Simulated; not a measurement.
# What HF and r²SCAN cost for GaAlH3Br

GaAlH3Br (SMILES [GaH+][AlH2-][Br]) has 6 atoms, and is taken here as neutral and with spin multiplicity 1. A run at the r²SCAN-D4/def2-SVP level (97 basis functions) took 1.3 s, on 2 threads of an Arm Neoverse V2.

Neighbour distances: Al–Br 2.26 Å, Ga–Al 2.67 Å, Ga–H 1.77 Å, Al–H 1.55 Å. Single points, computed with an electronic-structure code. Each one ran with 2 threads of an Arm Neoverse V2.
- r²SCAN-D4 (def2-SVP, 97 functions; no search from other starts): 1.3 s; energy −4742.58717 hartree
- HF (STO-3G, 48 functions): 1.9 s; energy −4686.27902 hartree

No cost ratio is given, since the runs differ in settings.

The r²SCAN-D4/def2-SVP run was launched with `dft run input.yaml --threads 2 --pin off --max-ram 4350MiB --events-out events.jsonl --progress --plain --runs-dir runs`.

Each time is the wall time of a single run on a shared host, where other jobs can slow it. The program was a development build of December 2026, and later builds may differ in speed. Unless noted, its times include a search for a lower state from other starts. The results hold for the settings shown, and need not be converged.
